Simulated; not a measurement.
# The cost of calculations on CH7BSeSi

CH7BSeSi (SMILES [SiH3][Se+]1[BH2-]C1) has 11 atoms, and is taken here as neutral and with spin multiplicity 1. A run at the r²SCAN-D4/def2-SVP level (113 basis functions) took 2.6 s, on 2 threads of an Arm Neoverse V1. Every run below took under ten seconds.

Neighbour distances include: Si–Se 2.29 Å, C–Se 1.99 Å, B–Se 2.30 Å, B–C 1.55 Å. Single points, run with an electronic-structure code. Each run used 2 threads of an Arm Neoverse V1.
- r²SCAN-D4 (def2-SVP, 113 functions; no search from other starts): 2.6 s; energy −2757.69733 hartree
- HF (STO-3G, 44 functions): 0.24 s; energy −2725.04060 hartree

No cost ratio is given, since the runs differ in settings.

The r²SCAN-D4/def2-SVP run was launched with `dft run input.yaml --threads 2 --pin off --max-ram 4350MiB --events-out events.jsonl --progress --plain --runs-dir runs`.

Each time is the wall time of a single run on a shared host, where other jobs can slow it. The program was a development build of December 2026, and later builds may differ in speed. Unless noted, its times include a search for a lower state from other starts. Results belong to these settings; their convergence is not shown here.
